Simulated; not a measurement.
# The cost of calculations on C4H5BrSeSi

C4H5BrSeSi (SMILES [SiH3]c1ccc(Br)[se]1) has 12 atoms, and is taken here as neutral and with spin multiplicity 1. A run at the CCSD(T)/def2-SVP level (163 basis functions) finished in 2.8 min, on 2 threads of an Intel Xeon at 2.5 GHz (Skylake/Cascade Lake).

Neighbour distances include: C–Br 1.86 Å, C–Se 1.86 to 1.87 Å, Si–C 1.87 Å, C–C 1.37 to 1.42 Å. Single points, computed with an electronic-structure code. Hardware for each run: 2 threads of an Intel Xeon at 2.5 GHz (Skylake/Cascade Lake).
- MP2 (def2-TZVPP, 332 functions; 27 frozen orbitals): 56 s; energy −5416.91906 hartree, correlation energy −1.31249 hartree
- CCSD(T) (def2-SVP, 163 functions; 27 frozen orbitals): 2.8 min; energy −5415.88782 hartree, correlation energy −1.16900 hartree

No cost ratio is given, since the runs differ in settings.

Another geometry was used too. Neighbour distances include: C–Br 1.89 Å, C–Se 1.87 to 1.88 Å, Si–C 1.88 Å, C–C 1.36 to 1.41 Å. Single point, run with an electronic-structure code. Settings: def2-SVP (163 functions); no search from other starts. r²SCAN-D4 took 9.3 s on 2 threads of an Intel Xeon at 2.5 GHz (Skylake/Cascade Lake). Result: energy −5419.67508 hartree, HOMO–LUMO gap 4.07 eV.

The CCSD(T)/def2-SVP run was launched with `dft run input.yaml --threads 2 --pin off --max-ram 5220MiB --events-out events.jsonl --progress --plain --runs-dir runs`.

Each time is the wall time of a single run on a host shared with other jobs, which makes it rough. The program was a development build of December 2026, and later builds may differ in speed. Unless noted, its times include a search for a lower state from other starts. The results hold for the settings shown, and need not be converged.
